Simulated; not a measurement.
# CrCl3: results and run times by method

CrCl3 has 4 atoms, and is taken here as neutral and with spin multiplicity 4, which need not be its ground state. A run at the CCSD(T)/def2-TZVP level (156 basis functions) needed 3.7 min, on 2 threads of an AMD EPYC 7R43 (Zen 3), building on an earlier run. Every run below took under five minutes.

Neighbour distances: Cr–Cl 2.14 Å. Single points, run with an electronic-structure code. Settings: def2-TZVP (156 functions); unrestricted; no search from other starts; started from an earlier run. Each run used 2 threads of an AMD EPYC 7R43 (Zen 3).

| Method | Energy (hartree) | Correlation energy (hartree) | Wall time | Notes |
| --- | --- | --- | --- | --- |
| LDA | −2418.57881 | – | 2.3 s |  |
| revPBE-D4 | −2424.93843 | – | 4.3 s |  |
| B97M-V | −2424.66111 | – | 27 s |  |
| r²SCAN-D4 | −2425.16532 | – | 10 s |  |
| HSE06-D4 | −2424.56973 | – | 11 s |  |
| LC-ωPBE | −2424.68348 | – | 14 s |  |
| ωB97X-V | −2424.90455 | – | 51 s |  |
| B2PLYP | −2424.67378 | – | 16 s | 20 frozen orbitals |
| RPA@PBE | −2423.41090 | −1.56207 | 6.5 s | 20 frozen orbitals |
| CCSD(T) | −2423.02166 | −1.04232 | 3.7 min | 20 frozen orbitals |

No ratio to LDA is drawn for the higher levels, because of different settings or a start from an earlier run. The T1 diagnostic reaches 0.049, so coupled cluster is less dependable here than usual.

Neighbour distances: Cr–Cl 2.14 Å. Single points, run with an electronic-structure code. Settings: def2-TZVP (156 functions); unrestricted; no search from other starts; started from an earlier run. Each run used 2 threads of an Intel Xeon 6975P-C (Granite Rapids).

| Method | Energy (hartree) | Correlation energy (hartree) | Wall time | Notes |
| --- | --- | --- | --- | --- |
| PBE-D4 | −2424.49431 | – | 2.3 s |  |
| HF | −2421.98214 | – | 3.3 s |  |
| MP2 | −2422.91352 | −0.93137 | 4.2 s | 20 frozen orbitals |

No ratio to PBE-D4 is drawn for MP2, because of a start from an earlier run.

The CCSD(T) run was launched with `dft run in.yaml --threads 2 --pin off --events-out ev --progress --plain --max-ram 4352MiB`.

Each time is the wall time of a single run on a host shared with other jobs, which makes it rough. The program was a development build of December 2026, and later builds may differ in speed. Results belong to these settings; their convergence is not shown here.
